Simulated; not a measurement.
# How long does r²SCAN take for C5H2BrNS?

C5H2BrNS (SMILES C#Cc1nc(Br)cs1) has 10 atoms, and is taken here as neutral and with spin multiplicity 1. A run at the r²SCAN-D4/def2-SVP level (144 basis functions) took 2.3 s, on 4 threads of an Arm Neoverse V1.

Neighbour distances include: C–Br 1.88 Å, C–S 1.72 to 1.77 Å, C–N 1.29 to 1.34 Å, C–C 1.20 to 1.40 Å. Single points, run with an electronic-structure code. Each run used 4 threads of an Arm Neoverse V1.

| Method | Basis | Energy (hartree) | Wall time | Notes |
| --- | --- | --- | --- | --- |
| r²SCAN-D4 | def2-SVP (144 functions) | −3217.95936 | 2.3 s | no search from other starts |
| HF | STO-3G (59 functions) | −3179.66449 | 0.30 s |  |

No ratio is drawn from the two times, since the runs differ in settings.

The r²SCAN-D4/def2-SVP run was launched with `dft run input.yaml --threads 4 --pin off --max-ram 7830MiB --events-out events.jsonl --progress --plain --runs-dir runs`.

Times are wall-clock times, each measured once on a shared host, where other jobs can slow it. The program was a development build of December 2026, and later builds may differ in speed. Unless noted, its times include a search for a lower state from other starts. Results belong to these settings; their convergence is not shown here.
